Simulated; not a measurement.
# The cost of calculations on Rb2LiMoCl6

The system is a crystal of composition Rb2LiMoCl6. A run at the r²SCAN level (10 atoms, 4×4×4 k mesh) needed 53 s, on 2 threads of an Intel Xeon at 2.7 GHz. Every run below took under a minute.

Cell: 10 atoms, space group Fm-3m, edges of 7.193 Å, angles of 60°, 26.32 Å³ per atom. Single points with forces, stress and populations, computed with an electronic-structure code. Settings: a 4×4×4 k mesh; spin-polarised.

| Method | Basis | Gap (eV) | Pressure (GPa) | Largest force (eV/Å) | Net moment (μB) | Wall time | Hardware | Notes |
| --- | --- | --- | --- | --- | --- | --- | --- | --- |
| PBE-D3(BJ) | PAW, 420 eV | 1.54 | −1.5 | 0.056 | 3.00 | 21 s | 2 threads, Intel Xeon at 2.5 GHz (Skylake/Cascade Lake) |  |
| r²SCAN | PAW, 500 eV | 2.34 | −1.0 | 0.036 | 3.00 | 53 s | 2 threads, Intel Xeon at 2.7 GHz | also Bader charges and fields on a grid |

No ratio is drawn from the two times, since the runs differ in hardware and settings.

The r²SCAN run was launched with `dft run input.yaml --threads 2 --pin off --max-ram 4096MiB --backend cpu --events-out ev --progress --plain --runs-dir out`.

Each time is the wall time of a single run on a host shared with other jobs, which makes it rough. The times of the program are those of a development build of December 2026. With spin, its times can include a search for a lower state. Gaps are read on the k mesh, which can miss the band edges. Results belong to these settings; their convergence is not shown here.
